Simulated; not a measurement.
# Timings for GaP: PBEsol and HSE06

The system is a periodic cell of composition GaP. A run at the HSE06 level (64 atoms, 1×1×1 k mesh) needed 34 s, on one NVIDIA GB300 GPU and 8 threads of an Arm Neoverse V2.

Cell: 64 atoms, space group P1, edges of 11.182 Å, angles of 90°, 21.84 Å³ per atom. Single points with forces, populations and analysis of states, computed with an electronic-structure code. Settings: plane waves to 420 eV with PAW; a 1×1×1 k mesh; no spin polarisation. Each one ran with one NVIDIA GB300 GPU and 8 threads of an Arm Neoverse V2.
- PBEsol (also stress): 3.8 s; gap 0.79 eV, largest force 4.271 eV/Å
- HSE06: 34 s; gap 1.70 eV, largest force 4.620 eV/Å

No ratio is drawn from the two times, since the runs differ in settings. The gap is 0.91 eV wider with HSE06 than with PBEsol. The forces show that the atoms are well away from equilibrium.

Times are wall-clock times, each measured once on a host shared with other jobs, which makes it rough. Other jobs may have used the GPU too. The times of the program are those of a development build of December 2026. Gaps are read on the k mesh, which can miss the band edges. The results hold for the settings shown, and need not be converged.
